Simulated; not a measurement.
# What PBE and HSE06 cost for Al16SO23

The system is a supercell of composition Al16SO23 with a charge of +1 per cell. A run at the HSE06 level (40 atoms, 1×1×1 shifted k mesh) finished in 45 s, on one NVIDIA H100 GPU and 2 threads of an AMD EPYC 7R13 (Zen 3), building on an earlier run. Every run below took under a minute.

Cell: 40 atoms, edges of 5.181, 10.361 and 10.361 Å, angles of 55.3°, 8.76 Å³ per atom. Single points with forces, computed with an electronic-structure code. Settings: a 1×1×1 shifted k mesh; spin-polarised; total moment held. Each one ran with one NVIDIA H100 GPU and 2 threads of an AMD EPYC 7R13 (Zen 3).

| Method | Basis | Gap (eV) | Largest force (eV/Å) | Net moment (μB) | Wall time | Notes |
| --- | --- | --- | --- | --- | --- | --- |
| PBE | PAW (an earlier set), 550 eV | 0.71 | 0.022 | 1.00 | 15 s |  |
| r²SCAN | PAW (an earlier set), 500 eV | 1.08 | 0.181 | 1.00 | 14 s |  |
| HSE06 | PAW (an earlier set), 420 eV | 2.05 | 0.378 | 1.00 | 45 s | started from an earlier run; also populations, field gradients and analysis of states |

No ratio to PBE is drawn for r²SCAN or HSE06, since the runs differ in settings. At one k point in this cell, the results of HSE06 may be off.

Times are wall-clock times, each measured once on a shared host, where other jobs can slow it. Other jobs may have used the GPU too. The program was a development build of December 2026, and later builds may differ in speed. With spin, its times can include a search for a lower state. Gaps lie between the cell's highest filled and lowest empty level on the k mesh. The 1×1×1 mesh is coarse, and a denser one would cost more. The results hold for the settings shown, and need not be converged.
